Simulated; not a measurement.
# The cost of calculations on ZrNH3OF2

ZrNH3OF2 has 8 atoms, and is taken here as neutral and with spin multiplicity 1. A run at the CCSD(T)/def2-SVP level (102 basis functions) needed 37 s, on 2 threads of an AMD EPYC (Zen 3). Every run below took under a minute.

Neighbour distances include: Zr–F 1.91 Å, Zr–O 1.91 Å, N–O 1.40 Å, Zr–H 1.86 Å. Single points, run with an electronic-structure code. Settings: core potential. Each one ran with 2 threads of an AMD EPYC (Zen 3).

| Method | Basis | Energy (hartree) | Correlation energy (hartree) | Wall time | Notes |
| --- | --- | --- | --- | --- | --- |
| MP2 | def2-TZVPP (222 functions) | −378.07778 | −1.30330 | 14 s | 4 frozen orbitals |
| CCSD(T) | def2-SVP (102 functions) | −377.37187 | −1.02384 | 37 s | 4 frozen orbitals |

No ratio is drawn from the two times, since the runs differ in settings.

The CCSD(T)/def2-SVP run was launched with `dft run input.yaml --threads 2 --pin off --max-ram 4350MiB --events-out events.jsonl --progress --plain --runs-dir runs`.

Each time is the wall time of a single run on a host shared with other jobs, which makes it rough. The times of the program are those of a development build of December 2026. Unless noted, its times include a search for a lower state from other starts. Results belong to these settings; their convergence is not shown here.
